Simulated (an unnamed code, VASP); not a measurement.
# How long does HSE06 take for Hf2Si?

The system is a crystal of composition Hf2Si. A run at the HSE06 level (6 atoms, 4×4×4 k mesh) took 15 s in the unnamed code, on 8 threads of an Intel Xeon 6975P-C (Granite Rapids).

Cell: 6 atoms, space group I4/mcm, edges of 5.273 Å, angles of 103.8°, 103.8° and 121.6°, 18.17 Å³ per atom. Single points with forces and stress, computed with the unnamed code. Settings: no spin polarisation.

| Method | Basis | k mesh | Gap (eV) | Pressure (GPa) | Largest force (eV/Å) | Wall time | Hardware |
| --- | --- | --- | --- | --- | --- | --- | --- |
| PBEsol | PAW (an earlier set), 420 eV | 4×4×4 | none | −0.1 | 0.060 | 3.1 s | 3 threads, Intel Xeon at 2.3 GHz |
| r²SCAN | PAW, 500 eV | 10×10×10 | none | 3.0 | 0.039 | 14 s | 4 threads, Intel Xeon Platinum 8488C (Sapphire Rapids) |
| HSE06 | PAW (an earlier set), 420 eV | 4×4×4 | none | 4.3 | 0.033 | 15 s | 8 threads, Intel Xeon 6975P-C (Granite Rapids) |

No ratio to PBEsol is drawn for r²SCAN or HSE06, since the runs differ in hardware or settings.

Starting cell: 6 atoms, space group I4/mcm, edges of 5.303 Å, angles of 103.7°, 103.7° and 121.7°, 18.47 Å³ per atom. Relaxations of cell and atoms, run with VASP 6.6.1. Settings: a 10×10×10 k mesh; no spin polarisation.

| Method | Basis | Relaxed volume (Å³/atom) | Gap (eV) |
| --- | --- | --- | --- |
| PBEsol | PAW (Hf_pv, Si), 600 eV | 18.15 | none |
| r²SCAN+rVV10 | PAW (Hf_pv, Si), 550 eV | 18.37 | none |

The HSE06 run was launched with `dft run input.yaml --threads 8 --pin off --max-ram 22528MiB --backend cpu --events-out ev --progress --plain --runs-dir out`.

Times are wall-clock times, each measured once on a shared host, where other jobs can slow it. The unnamed code was a development build of December 2026, and later builds may differ in speed. The results hold for the settings shown, and need not be converged.
